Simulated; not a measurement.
The cost of calculations on CH4BClSi

CH4BClSi has 8 atoms, and is taken here as neutral and with spin multiplicity 1. A run at the CCSD(T)/def2-TZVPP level (202 basis functions) finished in 1.7 min, on 2 threads of an Intel Xeon Platinum 8259CL (Cascade Lake). Every run below took under five minutes.

Neighbour distances include: Si–C 1.72 Å, B–Si 1.84 Å, B–C 1.41 Å, Cl–H 1.31 Å. No bond of normal length joins CHBSi, HCl and H2, which come within 2.32 Å. Single points, run with an electronic-structure code. Settings: def2-TZVPP (202 functions). Each one ran with 2 threads of an Intel Xeon Platinum 8259CL (Cascade Lake).

Method     Energy (hartree)  Correlation energy (hartree)  HOMO–LUMO gap (eV)  Wall time  Notes
PBE-D4     −814.43634        –                             –                   3.6 s
r²SCAN-D4  −814.75997        –                             –                   8.0 s
B3LYP-D4   −814.91369        –                             –                   6.5 s
PBE0-D4    −814.49746        –                             3.51                7.0 s
ωB97M-V    −814.77828        –                             –                   16 s
CCSD(T)    −813.76986        −0.68120                      –                   1.7 min    12 frozen orbitals

On like hardware and at like settings, r²SCAN-D4 took about 2.2 times as long as PBE-D4, ωB97M-V about 4.4 times and CCSD(T) about 28 times.

The CCSD(T) run was launched with:
    dft run in.yaml --threads 2 --pin off --events-out ev --progress --plain --max-ram 4352MiB

Each time is the wall time of a single run on a host shared with other jobs, which makes it rough. The times of the program are those of a development build of December 2026. Unless noted, its times include a search for a lower state from other starts. Results belong to these settings; their convergence is not shown here.
